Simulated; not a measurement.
What LDA and CCSD(T) cost for GaSnSiH7

GaSnSiH7 (SMILES [SiH3][GaH][SnH3]) has 10 atoms, and is taken here as neutral and with spin multiplicity 1. A run at the CCSD(T)/def2-TZVPP level (238 basis functions) took 2.4 min, on 4 threads of an Arm Neoverse V2. Every run below took under five minutes.

Neighbour distances include: Ga–Sn 2.62 Å, Ga–Si 2.42 Å, Sn–H 1.71 Å, Ga–H 1.58 Å. Single points, run with an electronic-structure code. Settings: core potential. Each run used 4 threads of an Arm Neoverse V2.

Method     Basis                       Energy (hartree)  Correlation energy (hartree)  HOMO–LUMO gap (eV)  Dipole (D)  Wall time  Notes
LDA        def2-TZVPP (238 functions)  −2428.23900       –                             2.83                –           1.1 s
BLYP-D4    def2-TZVPP (238 functions)  −2432.84756       –                             2.85                –           2.0 s
B97M-V     def2-TZVPP (238 functions)  −2432.40081       –                             3.19                –           8.5 s
r²SCAN-D4  def2-TZVPP (238 functions)  −2432.87734       –                             3.31                0.56        4.3 s      also forces
HSE06-D4   def2-TZVPP (238 functions)  −2432.45732       –                             3.88                –           3.3 s
PBE0-D4    def2-TZVPP (238 functions)  −2432.46771       –                             4.62                –           2.9 s
ωB97X-V    def2-TZVPP (238 functions)  −2432.59662       –                             8.61                –           8.0 s
PBE-QIDH   def2-TZVPP (238 functions)  −2431.84065       –                             –                   –           5.5 s      18 frozen orbitals
MP2        def2-QZVPP (451 functions)  −2430.81122       −1.16648                      –                   –           18 s       18 frozen orbitals
RPA@PBE    def2-TZVPP (238 functions)  −2430.67818       −1.15334                      –                   –           4.7 s      18 frozen orbitals
CCSD(T)    def2-TZVPP (238 functions)  −2430.35266       −0.75879                      –                   –           2.4 min    18 frozen orbitals

At the same numerical settings on the same kind of machine, PBE-QIDH/def2-TZVPP took about 4.8 times as long as LDA/def2-TZVPP, RPA@PBE/def2-TZVPP about 4.1 times and CCSD(T)/def2-TZVPP about 130 times. No ratio to LDA/def2-TZVPP is drawn for r²SCAN-D4/def2-TZVPP or MP2/def2-QZVPP, since the runs differ in settings.

The CCSD(T)/def2-TZVPP run was launched with:
    dft run in.yaml --threads 4 --pin off --events-out ev --progress --plain --max-ram 10444MiB

Times are wall-clock times, each measured once on a shared host, where other jobs can slow it. The times of the program are those of a development build of December 2026. Unless noted, its times include a search for a lower state from other starts. The results hold for the settings shown, and need not be converged.
